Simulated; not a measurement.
# C3H6FeO3P2 at 3 levels of theory: results, times and hardware

C3H6FeO3P2 has 15 atoms, and is taken here with a charge of +1 and with spin multiplicity 2. A run at the PBE0-D4/def2-TZVP level (341 basis functions) took 2.6 min, on 4 threads of an Arm Neoverse N1.

Neighbour distances: Fe–P 2.17 Å, Fe–C 1.77 Å, C–O 1.16 Å, P–H 1.42 Å. Single points, run with an electronic-structure code. Settings: def2-TZVP (341 functions); unrestricted; no search from other starts. Each one ran with 4 threads of an Arm Neoverse N1.

| Method | Energy (hartree) | Wall time | Notes |
| --- | --- | --- | --- |
| PBE-D4 | −2289.13768 | 57 s | started from an earlier run |
| r²SCAN-D4 | −2289.78540 | 2.1 min | started from an earlier run |
| PBE0-D4 | −2289.12174 | 2.6 min |  |

No ratio to PBE-D4 is drawn for r²SCAN-D4 or PBE0-D4, because of different settings or a start from an earlier run.

The PBE0-D4 run was launched with `dft run in.yaml --threads 4 --pin off --events-out ev --progress --plain --max-ram 8704MiB`.

Times are wall-clock times, each measured once on a shared host, where other jobs can slow it. The times of the program are those of a development build of December 2026. Results belong to these settings; their convergence is not shown here.
